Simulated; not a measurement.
# What PBE and CCSDT(Q) cost for WNH3

WNH3 has 5 atoms, and is taken here as neutral and with spin multiplicity 7, which need not be its ground state. A run at the CCSDT(Q)/def2-SVP level (61 basis functions) needed 8.0 s, on one NVIDIA H100 GPU and 2 threads of an AMD EPYC 7R13 (Zen 3). Every run below took under a minute.

Neighbour distances: W–N 2.16 Å, N–H 1.02 Å. Single points, computed with an electronic-structure code. Settings: def2-SVP (61 functions); unrestricted; core potential.

| Method | Energy (hartree) | Correlation energy (hartree) | Dipole (D) | Wall time | Hardware | Notes |
| --- | --- | --- | --- | --- | --- | --- |
| BLYP | −123.37923 | – | – | 5.0 s | 1 thread, AMD EPYC 7R13 (Zen 3) |  |
| PBE | −123.40014 | – | – | 4.4 s | 1 thread, AMD EPYC 7R13 (Zen 3) |  |
| r²SCAN | −123.45243 | – | 7.42 | 9.5 s | 1 thread, AMD EPYC 7R13 (Zen 3) | also forces |
| HF | −122.48683 | – | – | 1.2 s | 1 thread, AMD EPYC 7R13 (Zen 3) |  |
| B3LYP | −123.45286 | – | – | 2.6 s | 1 thread, AMD EPYC 7R13 (Zen 3) |  |
| PBE0 | −123.36965 | – | 7.53 | 3.0 s | 1 thread, AMD EPYC 7R13 (Zen 3) | also forces |
| ωB97M-V | −123.30998 | – | 7.65 | 11 s | 1 thread, AMD EPYC 7R13 (Zen 3) | also forces |
| B2PLYP | −123.16278 | – | – | 3.9 s | 1 thread, AMD EPYC 7R13 (Zen 3) | 5 frozen orbitals |
| RPA@PBE | −122.91022 | −0.44425 | – | 7.0 s | 1 thread, AMD EPYC 7R13 (Zen 3) | 5 frozen orbitals |
| CCSD(T) | −122.76690 | −0.28007 | – | 21 s | 1 thread, AMD EPYC 7R13 (Zen 3) | 5 frozen orbitals; also forces |
| CCSDT(Q) | −122.76774 | −0.28090 | – | 8.0 s | 1 × NVIDIA H100 + 2 threads, AMD EPYC 7R13 (Zen 3) | 5 frozen orbitals |

No ratio to PBE is drawn for the higher levels, because of different hardware or settings or searches for a lower state. CCSDT(Q) lies 0.84 millihartree below CCSD(T).

The CCSDT(Q) run was launched with `dft run in.yaml --threads 2 --pin off --events-out ev --progress --plain --max-ram 16896MiB --backend cuda --devices 0, --max-vram 18GiB`.

Times are wall-clock times, each measured once on a shared host, where other jobs can slow it. Other jobs may have used the GPU too. The program was a development build of December 2026, and later builds may differ in speed. Unless noted, its times include a search for a lower state from other starts. The results hold for the settings shown, and need not be converged.
